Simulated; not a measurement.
# Mo30Pd at 2 levels of theory: results, times and hardware

The system is a supercell of composition Mo30Pd. A run at the r²SCAN level (31 atoms, 2×2×2 k mesh) took 20 s, on 8 threads of an Intel Xeon Platinum 8488C (Sapphire Rapids).

Cell: 31 atoms, edges of 8.942 Å, angles of 60°, 16.31 Å³ per atom. Single points with forces, computed with an electronic-structure code. Settings: no spin polarisation. Hardware for each run: 8 threads of an Intel Xeon Platinum 8488C (Sapphire Rapids).

| Method | Basis | k mesh | Gap (eV) | Largest force (eV/Å) | Wall time |
| --- | --- | --- | --- | --- | --- |
| PBE | PAW (an earlier set), 420 eV | 4×4×4 | none | 0.267 | 67 s |
| r²SCAN | PAW (an earlier set), 500 eV | 2×2×2 | none | 0.087 | 20 s |

No cost ratio is given, since the runs differ in settings.

The r²SCAN run was launched with `dft run input.yaml --threads 8 --pin off --max-ram 18841MiB --backend cpu --events-out ev --progress --plain --runs-dir out`.

Times are wall-clock times, each measured once on a host shared with other jobs, which makes it rough. The program was a development build of December 2026, and later builds may differ in speed. Results belong to these settings; their convergence is not shown here.
